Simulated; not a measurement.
# Sn17AsH28: results and run times by method

Sn17AsH28 has 46 atoms, and is taken here as neutral and with spin multiplicity 2. A run at the PBE0-D4/def2-SVP level (614 basis functions) finished in 12 s, on one NVIDIA H100 GPU and 4 threads of an AMD EPYC 7R13 (Zen 3). Every run below took under a minute.

Neighbour distances: Sn–Sn 2.81 to 2.91 Å, Sn–As 2.65 to 2.67 Å, Sn–H 1.74 to 1.81 Å, As–H 1.54 Å. Single points, computed with an electronic-structure code. Settings: def2-SVP (614 functions); unrestricted; no search from other starts; density fitting; core potential. Each one ran with one NVIDIA H100 GPU and 4 threads of an AMD EPYC 7R13 (Zen 3).
- PBE-D4 (started from an earlier run): 8.0 s; energy −5895.33230 hartree
- r²SCAN-D4 (started from an earlier run): 9.6 s; energy −5897.06712 hartree
- PBE0-D4: 12 s; energy −5895.59659 hartree

No ratio to PBE-D4 is drawn for r²SCAN-D4 or PBE0-D4, because of different settings or a start from an earlier run. A busy host probably lengthened the runs of PBE-D4, r²SCAN-D4 and PBE0-D4.

The PBE0-D4 run was launched with `dft run in.yaml --threads 4 --pin off --events-out ev --progress --plain --max-ram 46080MiB --backend cuda --devices 0, --max-vram 37GiB`.

Each time is the wall time of a single run on a shared host, where other jobs can slow it. Other jobs may have used the GPU too. The times of the program are those of a development build of December 2026. Results belong to these settings; their convergence is not shown here.
